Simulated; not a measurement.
# Mg5Cd11O16: results and run times by method

The system is a periodic cell of composition Mg5Cd11O16. A run at the HSE06+SOC level (128 atoms, 1×1×1 k mesh) finished in 12 min, on one NVIDIA GB200 GPU and 8 threads of an Arm Neoverse V2.

Cell: 128 atoms, space group P1, edges of 12.913 Å, angles of 60°, 11.89 Å³ per atom. Single point with forces, populations and analysis of states, run with an electronic-structure code. Settings: plane waves to 420 eV with PAW; a 1×1×1 k mesh; noncollinear spin. HSE06+SOC took 12 min on one NVIDIA GB200 GPU and 8 threads of an Arm Neoverse V2. Result: gap 1.54 eV, largest force 0.168 eV/Å.

Starting cell: 128 atoms, space group P1, edges of 12.849 Å, angles of 60°, 11.72 Å³ per atom. Relaxation of the atoms and part of the cell, computed with an electronic-structure code. Further output: populations. Settings: plane waves to 420 eV with PAW; a 1×1×1 shifted k mesh; no spin polarisation. PBEsol took 9.4 s on one NVIDIA GB200 GPU and 8 threads of an Arm Neoverse V2. Result: relaxed volume 11.89 Å³/atom, gap 1.50 eV.

The HSE06+SOC run was launched with `dft run in.yaml --threads 8 --pin off --max-ram 118750MiB --runs-dir r --events-out ev --progress --plain --backend cuda --devices 0, --max-vram 170GiB`.

Times are wall-clock times, each measured once on a host shared with other jobs, which makes it rough. Other jobs may have used the GPU too. The times of the program are those of a development build of December 2026. With spin, its times can include a search for a lower state. Gaps are read on the k mesh, which can miss the band edges. The results hold for the settings shown, and need not be converged.
